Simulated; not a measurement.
# Timings for Si2NH: PBE, CCSDT(Q) and more

Si2NH has 4 atoms, and is taken here as neutral and with spin multiplicity 1. A run at the CCSDT(Q)/cc-pVTZ level (112 basis functions) needed 32 s, on one NVIDIA H100 GPU and 2 threads of an AMD EPYC 7R13 (Zen 3). Every run below took under a minute.

Neighbour distances: Si–Si 2.34 Å, Si–N 1.58 Å, Si–H 1.52 Å. Single points, computed with an electronic-structure code.

| Method | Basis | Energy (hartree) | Correlation energy (hartree) | Wall time | Hardware | Notes |
| --- | --- | --- | --- | --- | --- | --- |
| LDA | cc-pVTZ (112 functions) | −631.46822 | – | 6.5 s | 1 thread, AMD EPYC 7R13 (Zen 3) | unrestricted |
| PBE | cc-pVTZ (112 functions) | −633.87028 | – | 17 s | 1 thread, AMD EPYC 7R13 (Zen 3) | unrestricted |
| r²SCAN | cc-pVTZ (112 functions) | −634.13297 | – | 42 s | 1 thread, AMD EPYC 7R13 (Zen 3) | unrestricted |
| HF | cc-pVTZ (112 functions) | −632.77978 | – | 26 s | 1 thread, AMD EPYC 7R13 (Zen 3) | unrestricted |
| B3LYP | cc-pVTZ (112 functions) | −634.25520 | – | 11 s | 1 thread, AMD EPYC 7R13 (Zen 3) | unrestricted |
| PBE0 | cc-pVTZ (112 functions) | −633.90194 | – | 15 s | 1 thread, AMD EPYC 7R13 (Zen 3) | unrestricted |
| ωB97M-V | cc-pVTZ (112 functions) | −634.15448 | – | 38 s | 1 thread, AMD EPYC 7R13 (Zen 3) | unrestricted |
| B2PLYP | cc-pVTZ (112 functions) | −633.93167 | – | 26 s | 1 thread, AMD EPYC 7R13 (Zen 3) | 11 frozen orbitals; unrestricted |
| MP2 | cc-pVDZ (55 functions) | −633.06996 | −0.36777 | 0.15 s | 1 thread, Arm Neoverse V2 | 11 frozen orbitals; no search from other starts; density fitting |
| RPA@PBE | cc-pVTZ (112 functions) | −633.42719 | −0.73492 | 21 s | 1 thread, AMD EPYC 7R13 (Zen 3) | 11 frozen orbitals; unrestricted |
| CCSD(T) | cc-pVTZ (112 functions) | −633.22520 | −0.48403 | 37 s | 1 thread, AMD EPYC 7R13 (Zen 3) | 11 frozen orbitals |
| CCSDT(Q) | cc-pVTZ (112 functions) | −633.23147 | −0.49030 | 32 s | 1 × NVIDIA H100 + 2 threads, AMD EPYC 7R13 (Zen 3) | 11 frozen orbitals |

No ratio to PBE/cc-pVTZ is drawn for the higher levels, because of different hardware or settings or searches for a lower state. ⟨S²⟩ of the unrestricted determinant reaches 1.26, against 0.00 for a pure spin state. CCSDT(Q)/cc-pVTZ lies 6.27 millihartree below CCSD(T)/cc-pVTZ.

The CCSDT(Q)/cc-pVTZ run was launched with `dft run in.yaml --threads 2 --pin off --events-out ev --progress --plain --max-ram 24576MiB --backend cuda --devices 0, --max-vram 18GiB`.

Each time is the wall time of a single run on a host shared with other jobs, which makes it rough. Other jobs may have used the GPU too. The times of the program are those of a development build of December 2026. Unless noted, its times include a search for a lower state from other starts. The results hold for the settings shown, and need not be converged.
